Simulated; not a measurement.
# MnPd3 at 3 levels of theory: results, times and hardware

The system is a crystal of composition MnPd3. A run at the r²SCAN level (4 atoms, 11×11×11 k mesh) needed 2.5 min, on 4 threads of an Arm Neoverse V2.

Cell: 4 atoms, space group R-3m, edges of 8.926 Å, angles of 18.3°, 15.39 Å³ per atom. Single points with forces, stress and bands on a path, computed with an electronic-structure code. Settings: all-electron LAPW; an 11×11×11 k mesh; spin-polarised. Each one ran with 4 threads of an Arm Neoverse V2.
- LDA: 2.0 min; no gap, pressure −15.0 GPa, largest force 0.038 eV/Å, net moment 4.33 μB
- PBEsol: 2.1 min; no gap, pressure −9.2 GPa, largest force 0.049 eV/Å, net moment 4.49 μB
- r²SCAN: 2.5 min; no gap, pressure −3.1 GPa, largest force 0.126 eV/Å, net moment 4.91 μB

No ratio to LDA is drawn for r²SCAN, because of searches for a lower state.

The r²SCAN run was launched with `dft run input.yaml --threads 4 --pin off --max-ram 12288MiB --backend cpu --events-out ev --progress --plain --runs-dir out`.

Each time is the wall time of a single run on a shared host, where other jobs can slow it. The times of the program are those of a development build of December 2026. With spin, its times can include a search for a lower state. Results belong to these settings; their convergence is not shown here.
